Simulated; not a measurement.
# Timings for B4H10O11: PBE, MP2 and more

B4H10O11 has 25 atoms, and is taken here as neutral and with spin multiplicity 1. A run at the MP2/def2-SVP level (260 basis functions) finished in 11 s, on 4 threads of an Arm Neoverse V2, building on an earlier run. Every run below took under a minute.

Neighbour distances: B–O 1.35 to 1.39 Å, O–H 0.97 to 1.00 Å. No bond of normal length joins B2H4O5, BH3O3 and BH3O3, which come within 1.76 Å. Single points, run with an electronic-structure code. Settings: no search from other starts. Each one ran with 4 threads of an Arm Neoverse V2.
- PBE-D4 (def2-SVP, 260 functions; started from an earlier run): 7.0 s; energy −931.88551 hartree, HOMO–LUMO gap 6.93 eV
- r²SCAN-D4 (def2-TZVP, 525 functions; started from an earlier run): 27 s; energy −933.53319 hartree, HOMO–LUMO gap 7.60 eV
- HF (6-31G, 155 functions): 2.1 s; energy −928.33291 hartree, HOMO–LUMO gap 17.95 eV
- B3LYP-D4 (6-31G, 155 functions): 5.5 s; energy −933.27653 hartree, HOMO–LUMO gap 8.97 eV
- PBE0-D4 (def2-SVP, 260 functions; started from an earlier run): 12 s; energy −931.90301 hartree, HOMO–LUMO gap 9.69 eV
- MP2 (def2-SVP, 260 functions; 15 frozen orbitals; started from an earlier run): 11 s; energy −930.44572 hartree, correlation energy −2.39845 hartree

With matching settings and hardware, B3LYP-D4/6-31G took about 2.6 times as long as HF/6-31G. No ratio to HF/6-31G is drawn for PBE0-D4/def2-SVP or MP2/def2-SVP, since the runs differ in settings.

The MP2/def2-SVP run was launched with `dft run in.yaml --threads 4 --pin off --events-out ev --progress --plain --max-ram 6963MiB`.

Times are wall-clock times, each measured once on a host shared with other jobs, which makes it rough. The times of the program are those of a development build of December 2026. Results belong to these settings; their convergence is not shown here.
